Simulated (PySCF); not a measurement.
What BLYP and CCSD(T) cost for C2H4O2Se

C2H4O2Se (SMILES O=CC[SeH]=O) has 9 atoms, and is taken here as neutral and with spin multiplicity 1. A run at the CCSD(T)/6-31G level (71 basis functions) needed 18 s in PySCF, on 1 thread of an Intel Xeon Platinum 8259CL (Cascade Lake). Every run below took under five minutes.

Neighbour distances include: Se–O 1.59 Å, C–Se 2.00 Å, C–O 1.20 Å, C–C 1.50 Å. Single points, run with PySCF 2.14.0.

Method   Basis                      Energy (hartree)  Correlation energy (hartree)  HOMO–LUMO gap (eV)  Dipole (D)  Wall time  Hardware                                                Notes
BLYP     def2-TZVP (196 functions)  −2630.61685       –                             2.97                4.21        1.8 min    1 thread, Intel Xeon at 2.5 GHz (Skylake/Cascade Lake)
CCSD(T)  6-31G (71 functions)       −2627.66977       −0.66594                      –                   –           18 s       1 thread, Intel Xeon Platinum 8259CL (Cascade Lake)     13 frozen orbitals

No cost ratio is given, since the runs differ in hardware and settings.

The CCSD(T)/6-31G run was launched with:
    OMP_NUM_THREADS=1 python run.py

Each time is the wall time of a single run on a host shared with other jobs, which makes it rough. The results hold for the settings shown, and need not be converged.
